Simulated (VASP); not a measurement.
# Timings for BaHfO3: PBEsol and HSE06

The system is a periodic cell of composition BaHfO3. A run at the HSE06 level (40 atoms, 1×1×1 k mesh) took 9.1 min in VASP, with 1 MPI rank on an Intel Xeon (Emerald Rapids).

Cell: 40 atoms, edges of 8.314 Å, angles of 90°, 14.37 Å³ per atom. Single points with forces and stress, run with VASP 6.6.1. Settings: no spin polarisation.

| Method | Basis | k mesh | Gap (eV) | Pressure (GPa) | Largest force (eV/Å) | Wall time | Hardware | Notes |
| --- | --- | --- | --- | --- | --- | --- | --- | --- |
| PBEsol | PAW (Ba_sv, Hf_pv, O), 600 eV | 1×1×1 shifted | 4.35 | −0.5 | 0.007 | 28 min | 1 MPI rank, virtual AMD Turin | symmetry off |
| HSE06 | PAW (Ba_sv, Hf_pv, O), 520 eV | 1×1×1 | 4.95 | 2.6 | 0.008 | 9.1 min | 1 MPI rank, Intel Xeon (Emerald Rapids) | PRECFOCK = Fast |

No ratio is drawn from the two times, since the runs differ in hardware and settings. The time of HSE06 includes a first step with PBE, which took 2.4 min. A busy host probably lengthened the run of PBEsol.

Each step of the HSE06 run was launched with `mpirun -np 1 vasp_gam > vasp.out`.

Each time is the wall time of a single run on a host shared with other jobs, which makes it rough. Gaps are read on the k mesh, which can miss the band edges. The 1×1×1 mesh is coarse, and a denser one would cost more. Results belong to these settings; their convergence is not shown here.
